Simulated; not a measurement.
The cost of calculations on Si2H2O

Si2H2O has 5 atoms, and is taken here as neutral and with spin multiplicity 1. A run at the CCSD(T)/def2-TZVPP level (143 basis functions) needed 9.3 s, on 1 thread of an Intel Xeon 6975P-C (Granite Rapids).

Neighbour distances: Si–Si 2.31 Å, Si–O 1.72 Å, Si–H 1.75 Å. Single points, computed with an electronic-structure code. Hardware for each run: 1 thread of an Intel Xeon 6975P-C (Granite Rapids).

Method   Basis                       Energy (hartree)  Correlation energy (hartree)  HOMO–LUMO gap (eV)  Dipole (D)  Wall time  Notes
PBE0     def2-TZVPD (144 functions)  −655.12458        –                             5.20                1.22        2.3 s      also forces
CCSD(T)  def2-TZVPP (143 functions)  −654.42483        −0.50890                      –                   –           9.3 s      11 frozen orbitals

No cost ratio is given, since the runs differ in settings.

The CCSD(T)/def2-TZVPP run was launched with:
    dft run input.yaml --threads 1 --pin off --max-ram 2610MiB --events-out events.jsonl --progress --plain --runs-dir runs

Times are wall-clock times, each measured once on a host shared with other jobs, which makes it rough. The program was a development build of December 2026, and later builds may differ in speed. Unless noted, its times include a search for a lower state from other starts. The results hold for the settings shown, and need not be converged.
